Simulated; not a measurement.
# The cost of calculations on C4H9AlSi

C4H9AlSi has 15 atoms, and is taken here as neutral and with spin multiplicity 1. A run at the CCSD(T)/def2-SVP level (137 basis functions) finished in 9.6 s, on 2 threads of an Intel Xeon 6975P-C (Granite Rapids).

Neighbour distances include: Si–C 1.89 Å, Al–C 1.96 to 2.35 Å, C–C 1.29 to 1.37 Å, Si–H 1.50 to 1.51 Å. Single points, computed with an electronic-structure code. Hardware for each run: 2 threads of an Intel Xeon 6975P-C (Granite Rapids).

| Method | Basis | Energy (hartree) | Correlation energy (hartree) | Wall time | Notes |
| --- | --- | --- | --- | --- | --- |
| MP2 | def2-TZVPP (334 functions) | −688.44371 | −0.86912 | 9.6 s | 14 frozen orbitals |
| CCSD(T) | def2-SVP (137 functions) | −688.02453 | −0.81032 | 9.6 s | 14 frozen orbitals |

No cost ratio is given, since the runs differ in settings.

The CCSD(T)/def2-SVP run was launched with `dft run input.yaml --threads 2 --pin off --max-ram 5220MiB --events-out events.jsonl --progress --plain --runs-dir runs`.

Times are wall-clock times, each measured once on a host shared with other jobs, which makes it rough. The times of the program are those of a development build of December 2026. Unless noted, its times include a search for a lower state from other starts. Results belong to these settings; their convergence is not shown here.
